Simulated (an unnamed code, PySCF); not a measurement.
# C5H9B at 3 levels of theory: results, times and hardware

C5H9B (SMILES BC(=C)C(=C)C) has 15 atoms, and is taken here as neutral and with spin multiplicity 1.

Neighbour distances: C–C 1.33 to 1.50 Å, B–C 1.55 Å, C–H 1.08 to 1.09 Å, B–H 1.17 Å. Single points, computed with the unnamed code. Hardware for each run: 2 threads of an Intel Xeon 6975P-C (Granite Rapids).

| Method | Basis | Energy (hartree) | HOMO–LUMO gap (eV) | Wall time | Notes |
| --- | --- | --- | --- | --- | --- |
| r²SCAN-D4 | def2-SVP (129 functions) | −220.42199 | 3.39 | 1.6 s | no search from other starts |
| HF | STO-3G (39 functions) | −216.54692 | – | 0.20 s |  |

No ratio is drawn from the two times, since the runs differ in settings.

Neighbour distances: C–C 1.33 to 1.50 Å, B–C 1.55 Å, C–H 1.08 to 1.09 Å, B–H 1.17 Å. NMR calculation with field gradients and a triplet excitation, run with PySCF 2.14.0 (with in-house routines). Settings: pcSseg-1 (147 functions); density fitting; PBE0. Result: mean C shielding 63.0 ppm, mean H shielding 26.75 ppm, HOMO–LUMO gap 4.99 eV.

The r²SCAN-D4/def2-SVP run was launched with `dft run input.yaml --threads 2 --pin off --max-ram 5220MiB --events-out events.jsonl --progress --plain --runs-dir runs`.

Each time is the wall time of a single run on a host shared with other jobs, which makes it rough. The times of the unnamed code are those of a development build of December 2026. Unless noted, its times include a search for a lower state from other starts. Results belong to these settings; their convergence is not shown here.
